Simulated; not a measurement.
# The cost of calculations on SnSbH2F3

SnSbH2F3 (SMILES [F][Sb]([F])([F])=[SnH2]) has 7 atoms, and is taken here as neutral and with spin multiplicity 1. A run at the r²SCAN-D4/def2-SVP level (104 basis functions) finished in 1.7 s, on 2 threads of an Intel Xeon Platinum 8488C (Sapphire Rapids). Every run below took under ten seconds.

Neighbour distances: Sn–Sb 2.94 Å, Sb–F 1.93 to 1.94 Å, Sn–H 1.77 Å. Single points, run with an electronic-structure code. Hardware for each run: 2 threads of an Intel Xeon Platinum 8488C (Sapphire Rapids).

| Method | Basis | Energy (hartree) | HOMO–LUMO gap (eV) | Wall time | Notes |
| --- | --- | --- | --- | --- | --- |
| r²SCAN-D4 | def2-SVP (104 functions) | −755.11679 | 2.87 | 1.7 s | no search from other starts; core potential |
| HF | STO-3G (71 functions) | −12509.83568 | – | 1.3 s |  |

No cost ratio is given, since the runs differ in settings.

The r²SCAN-D4/def2-SVP run was launched with `dft run input.yaml --threads 2 --pin off --max-ram 4350MiB --events-out events.jsonl --progress --plain --runs-dir runs`.

Times are wall-clock times, each measured once on a host shared with other jobs, which makes it rough. The times of the program are those of a development build of December 2026. Unless noted, its times include a search for a lower state from other starts. The results hold for the settings shown, and need not be converged.
